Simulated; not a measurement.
# Li4MoO5: results and run times by method

The system is a crystal of composition Li4MoO5. A relaxation of cell and atoms at the r²SCAN+rVV10 level (10 atoms, 10×10×10 k mesh) took 1.7 min, on 4 threads of an Arm Neoverse V2. Every run below took under five minutes.

Starting cell: 10 atoms, space group Immm, edges of 9.467 Å, angles of 162.3°, 157° and 29.1°, 10.06 Å³ per atom. Relaxation of cell and atoms, run with an electronic-structure code. Further output: fields on a grid. Settings: plane waves to 500 eV with PAW; a 10×10×10 k mesh; no spin polarisation. r²SCAN+rVV10 took 1.7 min on 4 threads of an Arm Neoverse V2. Result: relaxed volume 9.94 Å³/atom, no gap.

Starting cell: 10 atoms, space group Immm, edges of 7.709 Å, angles of 158.2°, 149° and 38.2°, 8.76 Å³ per atom. Relaxation of cell and atoms, run with an electronic-structure code. Settings: plane waves to 420 eV with PAW; an 8×8×8 k mesh; no spin polarisation. PBEsol took 83 s on 4 threads of an Arm Neoverse V2. Result: relaxed volume 10.06 Å³/atom, no gap.

The r²SCAN+rVV10 run was launched with `dft run input.yaml --threads 4 --pin off --max-ram 4608MiB --backend cpu --events-out ev --progress --plain --runs-dir out`.

Times are wall-clock times, each measured once on a shared host, where other jobs can slow it. The program was a development build of December 2026, and later builds may differ in speed. Results belong to these settings; their convergence is not shown here.
